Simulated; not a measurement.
Timings for CH7BGeOSi: PBE, CCSD(T) and more

CH7BGeOSi (SMILES B[SiH]([GeH3])C=O) has 12 atoms, and is taken here as neutral and with spin multiplicity 1. A run at the CCSD(T)/def2-TZVPP level (281 basis functions) finished in 5.6 min, on 4 threads of an AMD EPYC 7R43 (Zen 3).

Neighbour distances include: Ge–Si 2.41 Å, Si–C 1.93 Å, B–Si 1.98 Å, C–O 1.20 Å. Single points, computed with an electronic-structure code. Each one ran with 4 threads of an AMD EPYC 7R43 (Zen 3).

Method     Basis                       Energy (hartree)  Correlation energy (hartree)  HOMO–LUMO gap (eV)  Dipole (D)  Wall time  Notes
PBE-D4     def2-TZVPP (281 functions)  −2508.25037       –                             2.10                1.94        8.0 s      also forces
r²SCAN-D4  def2-TZVPP (281 functions)  −2508.77348       –                             2.57                2.11        6.5 s      also forces
PBE0-D4    def2-TZVPP (281 functions)  −2508.34130       –                             4.31                –           4.1 s
ωB97M-V    def2-TZVPP (281 functions)  −2508.67890       –                             8.43                2.29        15 s       also forces
ωB97X-V    def2-TZVPP (281 functions)  −2508.60791       –                             8.74                –           10 s
B2PLYP     def2-TZVPP (281 functions)  −2508.28041       –                             –                   –           8.5 s      17 frozen orbitals
MP2        def2-QZVPP (540 functions)  −2507.03009       −1.17657                      –                   –           35 s       17 frozen orbitals
CCSD(T)    def2-TZVPP (281 functions)  −2506.75285       −0.95665                      –                   –           5.6 min    17 frozen orbitals

With matching settings and hardware, r²SCAN-D4/def2-TZVPP took about 0.81 times as long as PBE-D4/def2-TZVPP, and ωB97M-V/def2-TZVPP about 1.9 times. A ratio under one can come from fewer iterations or a quieter host. No ratio to PBE-D4/def2-TZVPP is drawn for the other higher levels, since the runs differ in settings.

The CCSD(T)/def2-TZVPP run was launched with:
    dft run in.yaml --threads 4 --pin off --events-out ev --progress --plain --max-ram 10444MiB

Times are wall-clock times, each measured once on a shared host, where other jobs can slow it. The times of the program are those of a development build of December 2026. Unless noted, its times include a search for a lower state from other starts. Results belong to these settings; their convergence is not shown here.
